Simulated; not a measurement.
# Timings for C5H8BN: r²SCAN, CCSD(T) and more

C5H8BN (SMILES BC1(C#N)CCC1) has 15 atoms, and is taken here as neutral and with spin multiplicity 1. A run at the CCSD(T)/def2-SVP level (138 basis functions) took 14 s, on 2 threads of an Intel Xeon 6975P-C (Granite Rapids).

Neighbour distances include: C–N 1.16 Å, C–C 1.46 to 1.57 Å, B–C 1.58 Å, C–H 1.10 Å. Single points, run with an electronic-structure code. Each one ran with 2 threads of an Intel Xeon 6975P-C (Granite Rapids).
- MP2 (def2-TZVPP, 329 functions; 7 frozen orbitals): 9.3 s; energy −274.27501 hartree, correlation energy −1.10657 hartree
- CCSD(T) (def2-SVP, 138 functions; 7 frozen orbitals): 14 s; energy −273.87431 hartree, correlation energy −1.00777 hartree

No cost ratio is given, since the runs differ in settings.

Another geometry was used too. Neighbour distances include: C–N 1.15 Å, C–C 1.44 to 1.55 Å, B–C 1.58 Å, C–H 1.09 Å. Single point, computed with an electronic-structure code. Settings: def2-SVP (138 functions); no search from other starts. r²SCAN-D4 took 1.6 s on 2 threads of an Intel Xeon 6975P-C (Granite Rapids). Result: energy −274.49428 hartree, HOMO–LUMO gap 4.80 eV.

The CCSD(T)/def2-SVP run was launched with `dft run input.yaml --threads 2 --pin off --max-ram 5220MiB --events-out events.jsonl --progress --plain --runs-dir runs`.

Each time is the wall time of a single run on a shared host, where other jobs can slow it. The times of the program are those of a development build of December 2026. Unless noted, its times include a search for a lower state from other starts. Results belong to these settings; their convergence is not shown here.
